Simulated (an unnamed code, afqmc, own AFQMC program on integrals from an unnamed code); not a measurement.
# The cost of calculations on ZrB

ZrB has 2 atoms, and is taken here as neutral and with spin multiplicity 8, which need not be its ground state.

Neighbour distances: Zr–B 2.15 Å. Single points, computed with the unnamed code. Settings: unrestricted; core potential.

| Method | Basis | Energy (hartree) | Correlation energy (hartree) | Wall time | Hardware | Notes |
| --- | --- | --- | --- | --- | --- | --- |
| PBE | def2-SVP (45 functions) | −71.43988 | – | 9.0 s | 1 thread, AMD EPYC 7R13 (Zen 3) |  |
| r²SCAN | def2-SVP (45 functions) | −71.49686 | – | 20 s | 1 thread, AMD EPYC 7R13 (Zen 3) |  |
| HF | def2-SVP (45 functions) | −70.90903 | – | 1.5 s | 1 thread, AMD EPYC 7R13 (Zen 3) |  |
| B3LYP | def2-SVP (45 functions) | −71.46915 | – | 3.9 s | 1 thread, AMD EPYC 7R13 (Zen 3) |  |
| PBE0 | def2-SVP (45 functions) | −71.42583 | – | 3.6 s | 1 thread, AMD EPYC 7R13 (Zen 3) |  |
| ωB97M-V | def2-SVP (45 functions) | −71.35236 | – | 20 s | 1 thread, AMD EPYC 7R13 (Zen 3) |  |
| B2PLYP | def2-SVP (45 functions) | −71.25726 | – | 6.5 s | 1 thread, AMD EPYC 7R13 (Zen 3) | 5 frozen orbitals |
| B2PLYP | def2-QZVPP (138 functions) | −71.30399 | – | 12 s | 1 × NVIDIA H100 + 2 threads, AMD EPYC 7R13 (Zen 3) | 5 frozen orbitals |
| RPA@PBE | def2-SVP (45 functions) | −71.05237 | −0.16727 | 12 s | 1 thread, AMD EPYC 7R13 (Zen 3) | 5 frozen orbitals |
| RPA@PBE | def2-TZVPP (87 functions) | −71.13592 | −0.21277 | 20 s | 1 thread, AMD EPYC 7R13 (Zen 3) | 5 frozen orbitals |

No ratio to PBE/def2-SVP is drawn for the higher levels, because of different hardware or settings or searches for a lower state.

The geometry is the same as above. Single point, computed with afqmc (an in-house AFQMC program). Settings: def2-TZVP (71 functions); unrestricted; 7 correlated electrons; integrals made beforehand; AFQMC/CISD (phaseless, with the CISD trial state; statistical error 0.14 millihartree). Result: energy −71.02113 hartree.

The AFQMC/CISD/def2-TZVP run was launched with `afqmc ham --method phaseless --trial cisd --walkers 4000 --populations 20 --least-time 60 --time-step 0.005 --steps-per-block 50 --equilibration-blocks 40 --max-blocks 4000 --target-error 0.00016 --factor-cut 1e-05 --start spin_pure --seed 2759 --release-times 0.24,0.5,1,1.5 --release-step 0.02 --release-every 3 --taylor-order 6`.

Times are wall-clock times, each measured once on a host shared with other jobs, which makes it rough. Other jobs may have used the GPU too. The times of the unnamed code are those of a development build of December 2026. Unless noted, its times include a search for a lower state from other starts. Results belong to these settings; their convergence is not shown here.
